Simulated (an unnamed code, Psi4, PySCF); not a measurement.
# InF3: results and run times by method

InF3 has 4 atoms, and is taken here as neutral and with spin multiplicity 1. A run at the CCSD(T)/def2-TZVPP level (143 basis functions) finished in 19 s in the unnamed code, on 4 threads of an Arm Neoverse V1, building on an earlier run.

Neighbour distances: In–F 1.92 Å. Single points, run with the unnamed code. Settings: no search from other starts. Each one ran with 4 threads of an Arm Neoverse V1.

| Method | Basis | Energy (hartree) | Correlation energy (hartree) | HOMO–LUMO gap (eV) | Dipole (D) | Wall time | Notes |
| --- | --- | --- | --- | --- | --- | --- | --- |
| BLYP-D4 | def2-TZVP (143 functions) | −489.82919 | – | 4.71 | – | 0.85 s | core potential; started from an earlier run |
| PBE-D4 | def2-TZVP (143 functions) | −489.60519 | – | 4.78 | – | 0.75 s | core potential; started from an earlier run |
| r²SCAN-D4 | def2-TZVP (143 functions) | −489.83031 | – | 5.45 | – | 1.5 s | core potential; started from an earlier run |
| HF | STO-3G (42 functions) | −5976.99184 | – | 15.17 | – | 0.20 s |  |
| BHLYP-D4 | def2-TZVP (143 functions) | −489.68990 | – | 10.44 | – | 1.1 s | core potential; started from an earlier run |
| PBE0-D4 | def2-TZVP (143 functions) | −489.59240 | – | 7.69 | 0.02 | 1.2 s | core potential; started from an earlier run; also forces |
| r²SCAN0-D4 | def2-TZVP (143 functions) | −489.74851 | – | 8.16 | – | 1.8 s | core potential; started from an earlier run |
| B2PLYP | def2-TZVP (143 functions) | −489.51387 | – | – | – | 1.8 s | 7 frozen orbitals; core potential; started from an earlier run |
| MP2 | def2-TZVP (143 functions) | −488.76833 | −1.02916 | – | – | 0.90 s | 7 frozen orbitals; core potential; started from an earlier run |
| RPA@PBE | def2-TZVP (143 functions) | −489.15915 | −1.49669 | – | – | 1.8 s | 7 frozen orbitals; core potential; started from an earlier run |
| CCSD(T) | def2-TZVPP (143 functions) | −488.78695 | −1.04778 | – | – | 19 s | 7 frozen orbitals; core potential; started from an earlier run |

No ratio to PBE-D4/def2-TZVP is drawn for the higher levels, because of different settings or a start from an earlier run.

Another geometry was used too. Neighbour distances: In–F 1.93 Å. Single points, computed with PySCF 2.14.0. Settings: density fitting; core potential. Hardware for each run: 1 thread of an Intel Xeon at 2.5 GHz (Skylake/Cascade Lake).

| Method | Basis | Energy (hartree) | Correlation energy (hartree) | HOMO–LUMO gap (eV) | Dipole (D) | Notes |
| --- | --- | --- | --- | --- | --- | --- |
| PBE-D4 | def2-TZVPP (143 functions) | −489.60572 | – | 4.69 | 0.03 |  |
| r²SCAN-D4 | def2-TZVPP (143 functions) | −489.83022 | – | 5.35 | 0.03 |  |
| B3LYP-D4 | def2-TZVPP (143 functions) | −489.94731 | – | 6.91 | 0.03 |  |
| PBE-QIDH | def2-TZVPP (143 functions) | −489.35236 | – | – | – | 7 frozen orbitals |
| CCSD(T) | def2-TZVP (143 functions) | −488.78655 | −1.04847 | – | – | 7 frozen orbitals |

Neighbour distances: In–F 1.92 Å. Single points, run with Psi4 1.11. Settings: core potential.

| Method | Basis | Energy (hartree) | Correlation energy (hartree) | HOMO–LUMO gap (eV) | Hardware | Notes |
| --- | --- | --- | --- | --- | --- | --- |
| BLYP | def2-SVPD (101 functions) | −489.46086 | – | 4.77 | 1 thread, Intel Xeon at 2.7 GHz |  |
| r²SCAN | def2-SVPD (101 functions) | −489.46239 | – | 5.55 | 1 thread, Intel Xeon at 2.7 GHz |  |
| HF | def2-SVPD (101 functions) | −487.37323 | – | 16.05 | 1 thread, Intel Xeon 6975P-C (Granite Rapids) | also forces |
| HSE06 | def2-QZVP (253 functions) | −489.63823 | – | 6.91 | 1 thread, Intel Xeon Platinum 8375C (Ice Lake) | density fitting |
| MP2 | def2-SVPD (101 functions) | −488.09212 | −0.71888 | – | 1 thread, Intel Xeon 6975P-C (Granite Rapids) | no frozen orbitals; also forces |

No ratio to BLYP/def2-SVPD is drawn for r²SCAN/def2-SVPD, HSE06/def2-QZVP or MP2/def2-SVPD, since the runs differ in hardware or settings.

The CCSD(T)/def2-TZVPP run was launched with `dft run in.yaml --threads 4 --pin off --events-out ev --progress --plain --max-ram 3916MiB`.

Each time is the wall time of a single run on a shared host, where other jobs can slow it. The times of the unnamed code are those of a development build of December 2026. The results hold for the settings shown, and need not be converged.
